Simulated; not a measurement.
# GeP4Te2: results and run times by method

The system is a crystal of composition GeP4Te2. A relaxation of cell and atoms at the r²SCAN+rVV10 level (7 atoms, 8×8×8 k mesh) took 87 s, on 4 threads of an Arm Neoverse V2. Every run below took under five minutes.

Starting cell: 7 atoms, space group R-3m, edges of 14.393 Å, angles of 14.2°, 22.19 Å³ per atom. Relaxation of cell and atoms, run with an electronic-structure code. Settings: plane waves to 500 eV with PAW; an 8×8×8 k mesh; no spin polarisation. r²SCAN+rVV10 took 87 s on 4 threads of an Arm Neoverse V2. Result: relaxed volume 23.31 Å³/atom, no gap.

Starting cell: 7 atoms, space group P1, edges of 14.355, 14.377 and 14.412 Å, angles of 14.1°, 14.1° and 14°, 21.82 Å³ per atom. Relaxation of cell and atoms, run with an electronic-structure code. Settings: plane waves to 420 eV with PAW; a 6×6×6 k mesh; no spin polarisation. PBEsol took 2.1 min on 4 threads of an Arm Neoverse V2. Result: relaxed volume 22.20 Å³/atom, no gap.

The r²SCAN+rVV10 run was launched with `dft run input.yaml --threads 4 --pin off --max-ram 4608MiB --backend cpu --events-out ev --progress --plain --runs-dir out`.

Each time is the wall time of a single run on a shared host, where other jobs can slow it. The times of the program are those of a development build of December 2026. The results hold for the settings shown, and need not be converged.
